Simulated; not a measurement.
# Timings for Cu3AlN4: PBE and r²SCAN

The system is a crystal of composition Cu3AlN4. A run at the r²SCAN level (8 atoms, 8×8×8 k mesh) took 88 s, on 1 thread of an AMD EPYC (Zen 3). Every run below took under five minutes.

Cell: 8 atoms, space group Pm-3m, edges of 4.145 Å, angles of 90°, 8.90 Å³ per atom. Single points with forces and stress, run with an electronic-structure code. Settings: no spin polarisation. Hardware for each run: 1 thread of an AMD EPYC (Zen 3).

| Method | Basis | k mesh | Gap (eV) | Pressure (GPa) | Wall time |
| --- | --- | --- | --- | --- | --- |
| PBE | PAW, 420 eV | 6×6×6 | none | 0.5 | 18 s |
| r²SCAN | PAW, 500 eV | 8×8×8 | none | −6.8 | 88 s |

No ratio is drawn from the two times, since the runs differ in settings.

The r²SCAN run was launched with `dft run input.yaml --threads 1 --pin off --max-ram 2560MiB --backend cpu --events-out ev --progress --plain --runs-dir out`.

Each time is the wall time of a single run on a shared host, where other jobs can slow it. The times of the program are those of a development build of December 2026. The results hold for the settings shown, and need not be converged.
